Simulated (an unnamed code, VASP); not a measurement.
# The cost of calculations on BPN3H9

The system is a periodic cell of composition BPN3H9. A run at the r²SCAN level (56 atoms, 3×3×5 k mesh) took 3.8 min in the unnamed code, on 1 thread of an Arm Neoverse V2.

Cell: 56 atoms, space group P2_1/c, edges of 9.718, 9.676 and 6.255 Å, angles of 90°, 101.3° and 90°, 10.30 Å³ per atom. Single points with forces, stress, populations, fields on a grid and field gradients, run with the unnamed code. Settings: a 3×3×5 k mesh; no spin polarisation. Each run used 1 thread of an Arm Neoverse V2.

| Method | Basis | Gap (eV) | Pressure (GPa) | Largest force (eV/Å) | Wall time |
| --- | --- | --- | --- | --- | --- |
| PBE | PAW, 420 eV | 4.90 | 0.3 | 0.206 | 2.3 min |
| r²SCAN | PAW, 500 eV | 5.35 | −1.9 | 0.399 | 3.8 min |

The cell is the same as above. Single point with forces, stress and field gradients, run with VASP 6.6.1. Settings: plane waves to 580 eV with PAW (B, H, N, P); a 3×3×5 k mesh; no spin polarisation. r²SCAN result: gap 5.36 eV, pressure −2.1 GPa, largest force 0.388 eV/Å.

The r²SCAN (unnamed code) run was launched with `dft run input.yaml --threads 1 --pin off --max-ram 2560MiB --backend cpu --events-out ev --progress --plain --runs-dir out`.

Each time is the wall time of a single run on a host shared with other jobs, which makes it rough. The times of the unnamed code are those of a development build of December 2026. Gaps are read on the k mesh, which can miss the band edges. Results belong to these settings; their convergence is not shown here.
